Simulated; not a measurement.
Timings for CH3ClFNTa: PBE, CCSD(T) and more

CH3ClFNTa has 8 atoms, and is taken here as neutral and with spin multiplicity 2. A run at the CCSD(T)/def2-QZVPP level (412 basis functions) finished in 5.6 min, on one NVIDIA H100 GPU and 1 thread of an AMD EPYC 7R13 (Zen 3). Every run below took under ten minutes.

Neighbour distances include: Ta–Cl 2.33 Å, Ta–F 1.89 Å, Ta–N 1.76 Å, C–N 1.42 Å. Single points, computed with an electronic-structure code. Settings: unrestricted; core potential. Each run used one NVIDIA H100 GPU and 1 thread of an AMD EPYC 7R13 (Zen 3).

Method   Basis                       Energy (hartree)  Correlation energy (hartree)  Wall time  Notes
PBE      def2-TZVP (188 functions)   −711.60083        –                             6.0 s
r²SCAN   def2-TZVP (188 functions)   −711.87364        –                             7.5 s
B3LYP    def2-TZVP (188 functions)   −712.00155        –                             6.5 s
PBE0     def2-TZVP (188 functions)   −711.59152        –                             10 s
ωB97M-V  def2-TZVP (188 functions)   −711.78383        –                             19 s
B2PLYP   def2-TZVP (188 functions)   −711.51966        –                             13 s       12 frozen orbitals
CCSD(T)  def2-TZVPP (233 functions)  −710.67886        −1.03561                      31 s       12 frozen orbitals
CCSD(T)  def2-QZVPP (412 functions)  −710.77473        −1.10876                      5.6 min    12 frozen orbitals

No ratio to PBE/def2-TZVP is drawn for the higher levels, because of different settings or searches for a lower state.

The CCSD(T)/def2-QZVPP run was launched with:
    dft run in.yaml --threads 1 --pin off --events-out ev --progress --plain --max-ram 16896MiB --backend cuda --devices 0, --max-vram 18GiB

Times are wall-clock times, each measured once on a shared host, where other jobs can slow it. Other jobs may have used the GPU too. The times of the program are those of a development build of December 2026. Unless noted, its times include a search for a lower state from other starts. Results belong to these settings; their convergence is not shown here.
